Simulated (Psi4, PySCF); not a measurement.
# How long does CCSD(T) take for C2HClN?

C2HClN (SMILES Cl[c+]1cn1) has 5 atoms, and is taken here with a charge of +1 and with spin multiplicity 1. A run at the CCSD(T)/6-31G** level (69 basis functions) finished in 14 s in PySCF, on 1 thread of an Intel Xeon at 2.5 GHz (Skylake/Cascade Lake).

Neighbour distances: C–Cl 1.59 Å, C–N 1.31 to 1.37 Å, C–C 1.39 Å, C–H 1.08 Å. Single points, computed with Psi4 1.11.

| Method | Basis | Energy (hartree) | Correlation energy (hartree) | HOMO–LUMO gap (eV) | Hardware | Notes |
| --- | --- | --- | --- | --- | --- | --- |
| BLYP | 6-311+G** (102 functions) | −591.35083 | – | 3.85 | 1 thread, Intel Xeon 6975P-C (Granite Rapids) | also forces |
| r²SCAN | 6-31+G* (78 functions) | −591.21406 | – | 4.33 | 1 thread, Intel Xeon 6975P-C (Granite Rapids) | also forces |
| HF | 3-21G (42 functions) | −586.85500 | – | 14.34 | 1 thread, Intel Xeon 6975P-C (Granite Rapids) | also forces |
| B3LYP | 6-31G* (66 functions) | −591.33336 | – | 6.03 | 1 thread, Intel Xeon at 2.6 GHz (Ice Lake) | Cartesian functions |
| PBE0 | cc-pVTZ (138 functions) | −591.10194 | – | 6.50 | 1 thread, Intel Xeon 6975P-C (Granite Rapids) | also forces |
| MP2 | 6-311G* (83 functions) | −590.44337 | −0.54115 | – | 1 thread, Intel Xeon 6975P-C (Granite Rapids) | 8 frozen orbitals |
| MP2 | def2-TZVP (136 functions) | −590.57891 | −0.64161 | – | 1 thread, Intel Xeon Platinum 8259CL (Cascade Lake) | 8 frozen orbitals |

No ratio to BLYP/6-311+G** is drawn for the higher levels, since the runs differ in hardware or settings.

The geometry is the same as above. Single points, computed with PySCF 2.14.0.

| Method | Basis | Energy (hartree) | Correlation energy (hartree) | HOMO–LUMO gap (eV) | Wall time | Hardware | Notes |
| --- | --- | --- | --- | --- | --- | --- | --- |
| HSE06-D4 | 6-311+G* (103 functions) | −591.10926 | – | 5.68 | 7.8 s | 1 thread, Arm Neoverse V2 | density fitting; Cartesian functions |
| CISD | aug-pc-1 (105 functions) | −590.33116 | −0.49769 | – | 49 s | 1 thread, Arm Neoverse V2 |  |
| CCSD(T) | 6-31G** (69 functions) | −590.42498 | −0.56872 | – | 14 s | 1 thread, Intel Xeon at 2.5 GHz (Skylake/Cascade Lake) | 8 frozen orbitals; Cartesian functions |

No ratio to HSE06-D4/6-311+G* is drawn for CISD/aug-pc-1 or CCSD(T)/6-31G**, since the runs differ in hardware or settings.

The CCSD(T)/6-31G** run was launched with `OMP_NUM_THREADS=1 python run.py`.

Times are wall-clock times, each measured once on a host shared with other jobs, which makes it rough. The results hold for the settings shown, and need not be converged.
